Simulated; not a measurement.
# How long does PBE0 take for Be3S3?

Be3S3 has 6 atoms, and is taken here with a charge of −1 and with spin multiplicity 2. A run at the PBE0-D4/def2-TZVPD level (204 basis functions) took 9.5 s, on 2 threads of an Arm Neoverse V2, building on an earlier run.

Neighbour distances: Be–S 1.92 Å. Single points, computed with an electronic-structure code. Settings: def2-TZVPD (204 functions); unrestricted; no search from other starts; started from an earlier run. Each run used 2 threads of an Arm Neoverse V2.
- PBE-D4: 5.5 s; energy −1238.57568 hartree
- r²SCAN-D4: 13 s; energy −1239.06941 hartree
- PBE0-D4: 9.5 s; energy −1238.68503 hartree

No ratio to PBE-D4 is drawn for r²SCAN-D4 or PBE0-D4, because of a start from an earlier run. The highest filled level lies above zero in at least one run, where the extra charge is then held only by the finite basis.

The PBE0-D4 run was launched with `dft run in.yaml --threads 2 --pin off --events-out ev --progress --plain --max-ram 4352MiB`.

Each time is the wall time of a single run on a shared host, where other jobs can slow it. The times of the program are those of a development build of December 2026. Results belong to these settings; their convergence is not shown here.
